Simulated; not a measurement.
# How long does HSE06 take for MgF2?

The system is a periodic cell of composition MgF2. A run at the HSE06 level (72 atoms, 1×1×1 shifted k mesh) finished in 5.5 min, on 7 threads of an Arm Neoverse V2. Every run below took under ten minutes.

Cell: 72 atoms, space group P1, edges of 9.277, 9.277 and 9.187 Å, angles of 90°, 10.98 Å³ per atom. Single points with forces, populations and analysis of states, run with an electronic-structure code. Settings: plane waves to 420 eV with PAW; a 1×1×1 shifted k mesh; no spin polarisation; symmetry off. Hardware for each run: 7 threads of an Arm Neoverse V2.

| Method | Gap (eV) | Largest force (eV/Å) | Wall time |
| --- | --- | --- | --- |
| PBE | 7.01 | 3.141 | 28 s |
| HSE06 | 9.28 | 3.099 | 5.5 min |

No ratio is drawn from the two times, because of possibly different loads on the hosts. From PBE to HSE06 the gap goes from 7.01 to 9.28 eV. The forces show that the atoms are well away from equilibrium.

Each time is the wall time of a single run on a host shared with other jobs, which makes it rough. The times of the program are those of a development build of December 2026. Gaps are read on the k mesh, which can miss the band edges. Results belong to these settings; their convergence is not shown here.
